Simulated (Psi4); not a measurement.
# C2H5Mg: results and run times by method

C2H5Mg (SMILES C[CH2][Mg]) has 8 atoms, and is taken here as neutral and with spin multiplicity 4, which need not be its ground state. A run at the CAM-B3LYP/def2-SVPD level (101 basis functions) took 65 s in Psi4, on 1 thread of an Intel Xeon at 2.6 GHz (Ice Lake).

Neighbour distances: Mg–C 2.14 Å, C–C 1.52 Å, C–H 1.09 to 1.10 Å. Single points, run with Psi4 1.11. Settings: def2-SVPD (101 functions); unrestricted.
- BLYP: 26 s on 1 thread of an Intel Xeon 6975P-C (Granite Rapids); energy −278.92344 hartree, dipole 4.18 D
- PBE (also forces): 35 s on 1 thread of an Intel Xeon 6975P-C (Granite Rapids); energy −278.73631 hartree, dipole 4.34 D
- TPSS: 68 s on 1 thread of an Intel Xeon 6975P-C (Granite Rapids); energy −279.01414 hartree, dipole 4.43 D
- CAM-B3LYP (also forces): 65 s on 1 thread of an Intel Xeon at 2.6 GHz (Ice Lake); energy −278.91820 hartree, dipole 4.48 D

With matching settings and hardware, TPSS took about 2.6 times as long as BLYP. No ratio to BLYP is drawn for CAM-B3LYP, since the runs differ in hardware and settings.

The CAM-B3LYP run was launched with `psi4 -n 1 calc.inp calc.out`.

Each time is the wall time of a single run on a shared host, where other jobs can slow it. Results belong to these settings; their convergence is not shown here.
